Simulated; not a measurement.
The cost of calculations on HfSn3Se8

The system is a crystal of composition HfSn3Se8. A run at the r²SCAN level (12 atoms, 6×6×6 k mesh) finished in 11 min, on 4 threads of an Intel Xeon at 2.5 GHz (Skylake/Cascade Lake).

Cell: 12 atoms, space group C2/m, edges of 8.024, 8.024 and 6.686 Å, angles of 90.1°, 90.1° and 57.5°, 30.26 Å³ per atom. Single points with forces, stress, bands on a path, DOS and populations, run with an electronic-structure code. Settings: a 6×6×6 k mesh; no spin polarisation. Each run used 4 threads of an Intel Xeon at 2.5 GHz (Skylake/Cascade Lake).

Method  Basis        Gap (eV)  Pressure (GPa)  Largest force (eV/Å)  Wall time  Notes
PBE     PAW, 420 eV  0.20      0.0             0.003                 5.4 min    also fields on a grid
PBEsol  PAW, 420 eV  0.14      −2.3            0.254                 5.7 min
r²SCAN  PAW, 500 eV  0.48      −1.7            0.268                 11 min     also fields on a grid

No ratio to PBE is drawn for r²SCAN, since the runs differ in settings.

The r²SCAN run was launched with:
    dft run input.yaml --threads 4 --pin off --max-ram 8192MiB --backend cpu --events-out ev --progress --plain --runs-dir out

Times are wall-clock times, each measured once on a shared host, where other jobs can slow it. The program was a development build of December 2026, and later builds may differ in speed. Gaps are read on the k mesh, which can miss the band edges. The results hold for the settings shown, and need not be converged.
